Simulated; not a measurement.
# CH2FGaGe: results and run times by method

CH2FGaGe (SMILES [F][GaH-]1[CH]=[Ge+]1) has 6 atoms, and is taken here as neutral and with spin multiplicity 1. A run at the r²SCAN-D4/def2-SVP level (102 basis functions) needed 1.1 s, on 2 threads of an Intel Xeon 6975P-C (Granite Rapids). Every run below took under ten seconds.

Neighbour distances include: Ga–Ge 2.95 Å, Ga–F 1.77 Å, Ge–C 1.80 Å, Ga–C 2.01 Å. Single points, computed with an electronic-structure code. Each one ran with 2 threads of an Intel Xeon 6975P-C (Granite Rapids).
- r²SCAN-D4 (def2-SVP, 102 functions; no search from other starts): 1.1 s; energy −4140.30328 hartree, HOMO–LUMO gap 3.09 eV
- HF (STO-3G, 48 functions): 0.36 s; energy −4089.14361 hartree

No ratio is drawn from the two times, since the runs differ in settings.

The r²SCAN-D4/def2-SVP run was launched with `dft run input.yaml --threads 2 --pin off --max-ram 4350MiB --events-out events.jsonl --progress --plain --runs-dir runs`.

Times are wall-clock times, each measured once on a shared host, where other jobs can slow it. The times of the program are those of a development build of December 2026. Unless noted, its times include a search for a lower state from other starts. Results belong to these settings; their convergence is not shown here.
